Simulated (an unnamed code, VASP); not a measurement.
# La3Tl: results and run times by method

The system is a periodic cell of composition La3Tl. A run at the r²SCAN level (32 atoms, 2×2×2 shifted k mesh) needed 8.7 s in the unnamed code, on 8 threads of an Arm Neoverse V2.

Cell: 32 atoms, space group I4/mmm, edges of 9.979, 9.979 and 10.519 Å, angles of 90°, 32.73 Å³ per atom. Single point with forces and stress, computed with VASP 6.6.1. Settings: plane waves to 500 eV with PAW (La, Tl_d); a 2×2×2 shifted k mesh; no spin polarisation; PBE+U (U = 3 eV on La). Result: pressure 0.2 GPa.

A busy host probably lengthened the run of PBE+U.

Another cell: 32 atoms, space group I4/mmm, edges of 9.928, 9.928 and 10.522 Å, angles of 90°, 32.41 Å³ per atom. Single point with forces, stress and fields on a grid, computed with the unnamed code. Settings: plane waves to 500 eV with PAW; a 2×2×2 shifted k mesh; no spin polarisation. r²SCAN took 8.7 s on 8 threads of an Arm Neoverse V2. Result: gap 0.10 eV, pressure −0.6 GPa.

The r²SCAN run was launched with `dft run input.yaml --threads 8 --pin off --max-ram 14336MiB --backend cpu --events-out ev --progress --plain --runs-dir out`.

Times are wall-clock times, each measured once on a host shared with other jobs, which makes it rough. The unnamed code was a development build of December 2026, and later builds may differ in speed. Gaps are read on the k mesh, which can miss the band edges. The results hold for the settings shown, and need not be converged.
